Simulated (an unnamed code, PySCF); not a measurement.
# How long does CCSD(T) take for C3H10OSi?

C3H10OSi (SMILES COC[SiH2]C) has 15 atoms, and is taken here as neutral and with spin multiplicity 1. A run at the CCSD(T)/def2-TZVPP level (306 basis functions) finished in 9.5 min in the unnamed code, on 4 threads of an Intel Xeon at 2.8 GHz. Every run below took under ten minutes.

Neighbour distances: Si–C 1.87 to 1.90 Å, C–O 1.40 to 1.41 Å, Si–H 1.49 Å, C–H 1.09 to 1.10 Å. Single points, run with the unnamed code. Hardware for each run: 4 threads of an Intel Xeon at 2.8 GHz.

| Method | Basis | Energy (hartree) | Correlation energy (hartree) | HOMO–LUMO gap (eV) | Dipole (D) | Wall time | Notes |
| --- | --- | --- | --- | --- | --- | --- | --- |
| BLYP-D4 | def2-TZVPP (306 functions) | −485.05309 | – | 5.50 | – | 3.7 s |  |
| revPBE-D4 | def2-TZVPP (306 functions) | −485.03195 | – | 5.56 | – | 3.5 s |  |
| B97M-V | def2-TZVPP (306 functions) | −485.02973 | – | 6.10 | – | 12 s |  |
| r²SCAN-D4 | def2-TZVPP (306 functions) | −484.98509 | – | 6.29 | 0.41 | 8.0 s | also forces |
| HSE06-D4 | def2-TZVPP (306 functions) | −484.76046 | – | 7.02 | – | 6.5 s |  |
| PBE0-D4 | def2-TZVPP (306 functions) | −484.77905 | – | 7.79 | – | 6.0 s |  |
| r²SCANh-D4 | def2-TZVPP (306 functions) | −484.97523 | – | 7.12 | – | 7.5 s |  |
| B2PLYP | def2-TZVPP (306 functions) | −484.83447 | – | – | – | 8.5 s | 9 frozen orbitals |
| MP2 | def2-QZVPP (598 functions) | −484.26928 | −0.95771 | – | – | 44 s | 9 frozen orbitals |
| RPA@PBE | def2-TZVPP (306 functions) | −484.75753 | −1.52374 | – | – | 7.5 s | 9 frozen orbitals |
| CCSD(T) | def2-TZVPP (306 functions) | −484.28301 | −0.98983 | – | – | 9.5 min | 9 frozen orbitals |

At the same numerical settings on the same kind of machine, B2PLYP/def2-TZVPP took about 2.3 times as long as BLYP-D4/def2-TZVPP, RPA@PBE/def2-TZVPP about 2.0 times and CCSD(T)/def2-TZVPP about 150 times. No ratio to BLYP-D4/def2-TZVPP is drawn for r²SCAN-D4/def2-TZVPP or MP2/def2-QZVPP, since the runs differ in settings.

Another geometry was used too. Neighbour distances: Si–C 1.88 to 1.90 Å, C–O 1.39 to 1.40 Å, Si–H 1.50 Å, C–H 1.10 to 1.11 Å. NMR calculations, computed with PySCF 2.14.0 (with in-house routines). Settings: density fitting. Each run used 1 thread of an Arm Neoverse V2.

| Method | Basis | Mean C shielding (ppm) | Mean H shielding (ppm) | HOMO–LUMO gap (eV) | Notes |
| --- | --- | --- | --- | --- | --- |
| PBE | pcSseg-2 (327 functions) | 137.3 | 28.58 | 5.84 |  |
| PBE0 | pcSseg-1 (142 functions) | 145.6 | 28.82 | 8.77 | also field gradients |

The CCSD(T)/def2-TZVPP run was launched with `dft run in.yaml --threads 4 --pin off --events-out ev --progress --plain --max-ram 10444MiB`.

Each time is the wall time of a single run on a host shared with other jobs, which makes it rough. The times of the unnamed code are those of a development build of December 2026. Unless noted, its times include a search for a lower state from other starts. Results belong to these settings; their convergence is not shown here.
